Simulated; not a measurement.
# In16GeP15H: results and run times by method

The system is a supercell of composition In16GeP15H. A run at the HSE06 level (33 atoms, 1×1×1 shifted k mesh) needed 14 s, on one NVIDIA H100 GPU and 2 threads of an AMD EPYC 7R13 (Zen 3), building on an earlier run. Every run below took under a minute.

Cell: 33 atoms, edges of 10.233 Å, angles of 109.5°, 25.00 Å³ per atom. Single points with forces, computed with an electronic-structure code. Settings: a 1×1×1 shifted k mesh; no spin polarisation. Each run used one NVIDIA H100 GPU and 2 threads of an AMD EPYC 7R13 (Zen 3).
- PBE (plane waves to 550 eV with PAW (an earlier set)): 4.1 s; gap 1.73 eV, largest force 0.011 eV/Å
- r²SCAN (plane waves to 500 eV with PAW (an earlier set)): 8.6 s; gap 2.08 eV, largest force 0.181 eV/Å
- HSE06 (plane waves to 420 eV with PAW (an earlier set); started from an earlier run; also populations and analysis of states): 14 s; largest force 0.108 eV/Å

No ratio to PBE is drawn for r²SCAN or HSE06, since the runs differ in settings. At one k point in this cell, the results of HSE06 may be off.

Times are wall-clock times, each measured once on a shared host, where other jobs can slow it. Other jobs may have used the GPU too. The program was a development build of December 2026, and later builds may differ in speed. Gaps lie between the cell's highest filled and lowest empty level on the k mesh. The 1×1×1 mesh is coarse, and a denser one would cost more. The results hold for the settings shown, and need not be converged.
